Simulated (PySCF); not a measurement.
# How long does B3LYP take for C3H7AlO?

C3H7AlO (SMILES C=[CH][AlH][O]C) has 12 atoms, and is taken here as neutral and with spin multiplicity 1. An NMR calculation at the B3LYP/pcSseg-2 level (285 basis functions) took 34 s in PySCF, on 1 thread of an Arm Neoverse V1. Every run below took under five minutes.

Neighbour distances include: Al–O 1.70 Å, Al–C 1.94 Å, C–O 1.39 Å, C–C 1.34 Å. NMR calculations, run with PySCF 2.14.0 (with in-house routines). Settings: pcSseg-2 (285 functions); density fitting. Hardware for each run: 1 thread of an Arm Neoverse V1.
- KT3: 46 s; mean C shielding 67.8 ppm, mean H shielding 26.21 ppm, HOMO–LUMO gap 4.63 eV
- PBE: 55 s; mean C shielding 57.1 ppm, mean H shielding 25.83 ppm, HOMO–LUMO gap 4.42 eV
- B3LYP: 34 s; mean C shielding 57.0 ppm, mean H shielding 26.19 ppm, HOMO–LUMO gap 6.30 eV
- CAM-B3LYP: 47 s; mean C shielding 58.6 ppm, mean H shielding 26.14 ppm, HOMO–LUMO gap 9.11 eV
- PBE0: 49 s; mean C shielding 61.7 ppm, mean H shielding 26.02 ppm, HOMO–LUMO gap 6.71 eV

On like hardware and at like settings, PBE0 took about 0.90 times as long as PBE. A ratio under one can come from fewer iterations or a quieter host.

Another geometry was used too. Neighbour distances include: Al–O 1.65 Å, Al–C 1.99 Å, C–O 1.40 Å, C–C 1.33 Å. Single point with forces, run with PySCF 2.14.0. Settings: 6-31+G* (108 functions). TPSS took 1.9 min on 1 thread of an Intel Xeon at 2.7 GHz. Result: energy −436.22592 hartree, HOMO–LUMO gap 4.52 eV, dipole 1.31 D.

The TPSS/6-31+G* run was launched with `OMP_NUM_THREADS=1 python calc.py`.

Times are wall-clock times, each measured once on a shared host, where other jobs can slow it. The results hold for the settings shown, and need not be converged.
